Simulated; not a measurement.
# The cost of calculations on C8H21NSi

C8H21NSi has 31 atoms, and is taken here as neutral and with spin multiplicity 1. A run at the RPA@PBE/def2-SVP level (249 basis functions) took 31 s, on 4 threads of an Intel Xeon at 2.5 GHz, building on an earlier run. Every run below took under five minutes.

Neighbour distances include: Si–N 1.75 Å, Si–C 1.88 Å, C–N 1.47 Å, C–C 1.53 Å. Single points, run with an electronic-structure code. Settings: no search from other starts. Hardware for each run: 4 threads of an Intel Xeon at 2.5 GHz.

| Method | Basis | Energy (hartree) | Correlation energy (hartree) | HOMO–LUMO gap (eV) | Wall time | Notes |
| --- | --- | --- | --- | --- | --- | --- |
| PBE-D4 | def2-SVP (249 functions) | −660.76603 | – | 5.06 | 14 s | started from an earlier run |
| r²SCAN-D4 | def2-TZVP (442 functions) | −661.67687 | – | 5.58 | 38 s | started from an earlier run |
| HF | 6-31G (136 functions) | −658.36681 | – | 14.24 | 7.5 s |  |
| B3LYP-D4 | 6-31G (136 functions) | −661.70489 | – | 7.06 | 12 s |  |
| PBE0-D4 | def2-SVP (249 functions) | −660.87374 | – | 7.24 | 23 s | started from an earlier run |
| PBE-QIDH | def2-TZVP (442 functions) | −661.19767 | – | – | 1.7 min | 14 frozen orbitals; started from an earlier run |
| MP2 | def2-SVP (249 functions) | −659.67158 | −1.43841 | – | 24 s | 14 frozen orbitals; started from an earlier run |
| RPA@PBE | def2-SVP (249 functions) | −660.57616 | −2.41964 | – | 31 s | 14 frozen orbitals; started from an earlier run |

At the same numerical settings on the same kind of machine, B3LYP-D4/6-31G took about 1.6 times as long as HF/6-31G. No ratio to HF/6-31G is drawn for the other higher levels, since the runs differ in settings.

The RPA@PBE/def2-SVP run was launched with `dft run in.yaml --threads 4 --pin off --events-out ev --progress --plain --max-ram 6963MiB`.

Times are wall-clock times, each measured once on a shared host, where other jobs can slow it. The program was a development build of December 2026, and later builds may differ in speed. Results belong to these settings; their convergence is not shown here.
